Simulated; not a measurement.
How long does CCSD(T) take for C3H6O2?

C3H6O2 (SMILES O=CCCO) has 11 atoms, and is taken here as neutral and with spin multiplicity 1. A run at the CCSD(T)/def2-TZVPP level (239 basis functions) took 33 s, on 4 threads of an Intel Xeon 6975P-C (Granite Rapids).

Neighbour distances: C–O 1.20 to 1.41 Å, C–C 1.50 to 1.52 Å, O–H 0.96 Å, C–H 1.09 to 1.11 Å. Single points, run with an electronic-structure code. Each run used 4 threads of an Intel Xeon 6975P-C (Granite Rapids).

Method     Basis                       Energy (hartree)  Correlation energy (hartree)  HOMO–LUMO gap (eV)  Dipole (D)  Wall time  Notes
PBE-D4     def2-TZVPP (239 functions)  −268.15661        –                             3.71                3.20        1.1 s      also forces
r²SCAN-D4  def2-TZVPP (239 functions)  −268.32019        –                             4.27                3.30        1.8 s      also forces
B3LYP-D4   def2-TZVPP (239 functions)  −268.48306        –                             5.98                3.31        1.9 s      also forces
PBE0-D4    def2-TZVPP (239 functions)  −268.16763        –                             6.50                –           1.1 s
ωB97X-V    def2-TZVPP (239 functions)  −268.38209        –                             11.33               –           2.9 s
B2PLYP     def2-TZVPP (239 functions)  −268.26147        –                             –                   –           2.6 s      5 frozen orbitals
MP2        def2-QZVPP (465 functions)  −267.96646        −1.03923                      –                   –           12 s       5 frozen orbitals
CCSD(T)    def2-TZVPP (239 functions)  −267.95296        −1.03816                      –                   –           33 s       5 frozen orbitals

At the same numerical settings on the same kind of machine, r²SCAN-D4/def2-TZVPP took about 1.6 times as long as PBE-D4/def2-TZVPP, and B3LYP-D4/def2-TZVPP about 1.7 times. No ratio to PBE-D4/def2-TZVPP is drawn for the other higher levels, since the runs differ in settings.

The CCSD(T)/def2-TZVPP run was launched with:
    dft run in.yaml --threads 4 --pin off --events-out ev --progress --plain --max-ram 10444MiB

Each time is the wall time of a single run on a host shared with other jobs, which makes it rough. The times of the program are those of a development build of December 2026. Unless noted, its times include a search for a lower state from other starts. The results hold for the settings shown, and need not be converged.
